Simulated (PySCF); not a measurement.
# C8H7F: results and run times by method

C8H7F (SMILES C=CC1=C(F)C=CC1=C) has 16 atoms, and is taken here as neutral and with spin multiplicity 1. An NMR calculation at the PBE0/6-31++G** level (204 basis functions) took 28 s in PySCF, on 1 thread of an Arm Neoverse V2. Every run below took under a minute.

Neighbour distances: C–F 1.34 Å, C–C 1.33 to 1.48 Å, C–H 1.07 to 1.08 Å. NMR calculations with field gradients and a triplet excitation, run with PySCF 2.14.0 (with in-house routines). Settings: density fitting. Each run used 1 thread of an Arm Neoverse V2.

| Method | Basis | Mean C shielding (ppm) | Mean H shielding (ppm) | HOMO–LUMO gap (eV) | Wall time |
| --- | --- | --- | --- | --- | --- |
| PBE0 | 6-31++G** (204 functions) | 70.2 | 25.62 | 3.75 | 28 s |
| mPW1PW91 | pcSseg-1 (188 functions) | 49.0 | 25.56 | 3.77 | 18 s |

No ratio is drawn from the two times, since the runs differ in settings.

Times are wall-clock times, each measured once on a host shared with other jobs, which makes it rough. Results belong to these settings; their convergence is not shown here.
